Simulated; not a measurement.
# CHAgO at 2 levels of theory: results, times and hardware

CHAgO (SMILES O=[CH][Ag]) has 4 atoms, and is taken here as neutral and with spin multiplicity 3, which need not be its ground state. A run at the CCSD(T)/def2-TZVPP level (132 basis functions) took 1.7 min, on 2 threads of an Arm Neoverse V2.

Neighbour distances: Ag–C 2.22 Å, C–O 1.20 Å, C–H 1.13 Å. Single point, computed with an electronic-structure code. Settings: def2-TZVPP (132 functions); unrestricted; core potential. CCSD(T) (2 frozen orbitals) took 1.7 min on 2 threads of an Arm Neoverse V2. Result: energy −260.44215 hartree, correlation energy −1.05758 hartree.

Another geometry was used too. Neighbour distances: Ag–C 2.13 Å, C–O 1.21 Å, C–H 1.13 Å. Single point, computed with an electronic-structure code. Settings: def2-SVP (64 functions); unrestricted; no search from other starts; core potential. r²SCAN-D4 took 2.1 s on 2 threads of an Arm Neoverse V2. Result: energy −260.68292 hartree.

The CCSD(T)/def2-TZVPP run was launched with `dft run input.yaml --threads 2 --pin off --max-ram 4350MiB --events-out events.jsonl --progress --plain --runs-dir runs`.

Each time is the wall time of a single run on a shared host, where other jobs can slow it. The times of the program are those of a development build of December 2026. Unless noted, its times include a search for a lower state from other starts. The results hold for the settings shown, and need not be converged.
